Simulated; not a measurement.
Timings for C6H9ClO6Si: LDA, CCSD(T) and more

C6H9ClO6Si (SMILES CC(=O)O[Si](Cl)(OC(C)=O)OC(C)=O) has 23 atoms, and is taken here as neutral and with spin multiplicity 1. A run at the CCSD(T)/def2-TZVPP level (582 basis functions) finished in 87 s, on one NVIDIA H100 GPU and 10 threads of an AMD EPYC 7R13 (Zen 3). Every run below took under five minutes.

Neighbour distances include: Si–Cl 2.01 Å, Si–O 1.64 to 1.65 Å, C–O 1.20 to 1.36 Å, C–C 1.49 Å. Single points, run with an electronic-structure code. Hardware for each run: one NVIDIA H100 GPU and 10 threads of an AMD EPYC 7R13 (Zen 3).

Method      Basis                        Energy (hartree)  Correlation energy (hartree)  HOMO–LUMO gap (eV)  Dipole (D)  Wall time  Notes
LDA         def2-TZVPP (582 functions)   −1427.69594       –                             4.97                –           2.3 s
BLYP-D4     def2-TZVPP (582 functions)   −1435.54846       –                             5.08                –           2.3 s
B97M-V      def2-TZVPP (582 functions)   −1435.35774       –                             5.96                –           3.2 s
r²SCAN-D4   def2-TZVPP (582 functions)   −1435.27589       –                             5.68                2.35        2.8 s      also forces
HSE06-D4    def2-TZVPP (582 functions)   −1434.61071       –                             7.08                –           2.7 s
PBE0-D4     def2-TZVPP (582 functions)   −1434.65893       –                             7.87                –           2.6 s
r²SCAN0-D4  def2-TZVPP (582 functions)   −1435.16990       –                             8.30                –           2.5 s
B2PLYP      def2-TZVPP (582 functions)   −1434.93174       –                             –                   –           3.5 s      22 frozen orbitals
MP2         def2-QZVPP (1094 functions)  −1433.55278       −2.84394                      –                   –           6.5 s      22 frozen orbitals
RPA@PBE     def2-TZVPP (582 functions)   −1434.59872       −4.11901                      –                   –           3.8 s      22 frozen orbitals
CCSD(T)     def2-TZVPP (582 functions)   −1433.46425       −2.80878                      –                   –           87 s       22 frozen orbitals

No ratio to LDA/def2-TZVPP is drawn for the higher levels, because of different settings or a GPU on a shared host.

The CCSD(T)/def2-TZVPP run was launched with:
    dft run in.yaml --threads 10 --pin off --events-out ev --progress --plain --max-ram 110592MiB --backend cuda --devices 0, --max-vram 75GiB

Times are wall-clock times, each measured once on a host shared with other jobs, which makes it rough. The times of the program are those of a development build of December 2026. Unless noted, its times include a search for a lower state from other starts. The results hold for the settings shown, and need not be converged.
